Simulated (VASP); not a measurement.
# How long does r²SCAN take for Ba7Cl2F12?

The system is a periodic cell of composition Ba7Cl2F12. A run at the r²SCAN level (21 atoms, 3×3×5 k mesh) needed 20 min in VASP, with 1 MPI rank on an Intel Xeon 6975P-C (Granite Rapids).

Cell: 21 atoms, space group P-6, edges of 10.684, 10.684 and 4.183 Å, angles of 90°, 90° and 120°, 19.69 Å³ per atom. Single points with forces, stress and field gradients, run with VASP 6.6.1. Settings: plane waves to 520 eV with PAW (Ba_sv, Cl, F); a 3×3×5 k mesh; no spin polarisation.
- PBE: 13 min with 1 MPI rank on an AMD EPYC 9R45 (Zen 5); gap 6.12 eV, pressure 1.8 GPa, largest force 0.061 eV/Å
- r²SCAN: 20 min with 1 MPI rank on an Intel Xeon 6975P-C (Granite Rapids); gap 6.70 eV, pressure 0.1 GPa, largest force 0.017 eV/Å

No ratio is drawn from the two times, since the runs differ in hardware and settings. The gap is 0.58 eV wider with r²SCAN than with PBE. The time of r²SCAN includes a first step with PBE, which took 5.4 min.

Each step of the r²SCAN run was launched with `mpirun -np 1 vasp_std > vasp.out`.

Each time is the wall time of a single run on a host shared with other jobs, which makes it rough. Gaps are read on the k mesh, which can miss the band edges. The results hold for the settings shown, and need not be converged.
